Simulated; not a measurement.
# What r²SCAN and CCSD(T) cost for C4H10N2

C4H10N2 (SMILES CC(N)CC=N) has 16 atoms, and is taken here as neutral and with spin multiplicity 1. A run at the CCSD(T)/def2-SVP level (134 basis functions) finished in 19 s, on 4 threads of an Arm Neoverse V1. Every run below took under a minute.

Neighbour distances: C–N 1.29 to 1.46 Å, C–C 1.50 to 1.57 Å, N–H 1.03 Å, C–H 1.11 to 1.12 Å. Single points, computed with an electronic-structure code. Hardware for each run: 4 threads of an Arm Neoverse V1.
- MP2 (def2-TZVPP, 326 functions; 6 frozen orbitals): 6.6 s; energy −267.37627 hartree, correlation energy −1.10850 hartree
- CCSD(T) (def2-SVP, 134 functions; 6 frozen orbitals): 19 s; energy −266.96998 hartree, correlation energy −1.00182 hartree

No ratio is drawn from the two times, since the runs differ in settings.

Another geometry was used too. Neighbour distances: C–N 1.26 to 1.45 Å, C–C 1.49 to 1.56 Å, N–H 1.02 Å, C–H 1.09 to 1.10 Å. Single point, computed with an electronic-structure code. Settings: def2-SVP (134 functions); no search from other starts. r²SCAN-D4 took 1.6 s on 4 threads of an Arm Neoverse V1. Result: energy −267.56521 hartree.

The CCSD(T)/def2-SVP run was launched with `dft run input.yaml --threads 4 --pin off --max-ram 7830MiB --events-out events.jsonl --progress --plain --runs-dir runs`.

Each time is the wall time of a single run on a shared host, where other jobs can slow it. The times of the program are those of a development build of December 2026. Unless noted, its times include a search for a lower state from other starts. Results belong to these settings; their convergence is not shown here.
